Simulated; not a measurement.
# How long does CCSD(T) take for CH3F3OTi?

CH3F3OTi has 9 atoms, and is taken here as neutral and with spin multiplicity 1. A run at the CCSD(T)/def2-SVP level (116 basis functions) needed 10 s, on 2 threads of an AMD EPYC 9R45 (Zen 5). Every run below took under a minute.

Neighbour distances include: Ti–F 1.74 to 1.76 Å, Ti–O 2.14 Å, Ti–C 2.03 Å, C–O 1.43 Å. Single points, computed with an electronic-structure code. Each one ran with 2 threads of an AMD EPYC 9R45 (Zen 5).
- MP2 (def2-TZVPP, 261 functions; 10 frozen orbitals): 3.6 s; energy −1263.17941 hartree, correlation energy −1.59945 hartree
- CCSD(T) (def2-SVP, 116 functions; 10 frozen orbitals): 10 s; energy −1262.18851 hartree, correlation energy −1.25681 hartree

No ratio is drawn from the two times, since the runs differ in settings.

Another geometry was used too. Neighbour distances include: Ti–F 1.70 to 1.73 Å, Ti–O 2.05 Å, Ti–C 2.01 Å, C–O 1.46 Å. Single point, computed with an electronic-structure code. Settings: def2-SVP (116 functions); no search from other starts. r²SCAN-D4 took 0.90 s on 2 threads of an AMD EPYC 9R45 (Zen 5). Result: energy −1263.71063 hartree, HOMO–LUMO gap 4.05 eV.

The CCSD(T)/def2-SVP run was launched with `dft run input.yaml --threads 2 --pin off --max-ram 5220MiB --events-out events.jsonl --progress --plain --runs-dir runs`.

Times are wall-clock times, each measured once on a host shared with other jobs, which makes it rough. The times of the program are those of a development build of December 2026. Unless noted, its times include a search for a lower state from other starts. The results hold for the settings shown, and need not be converged.
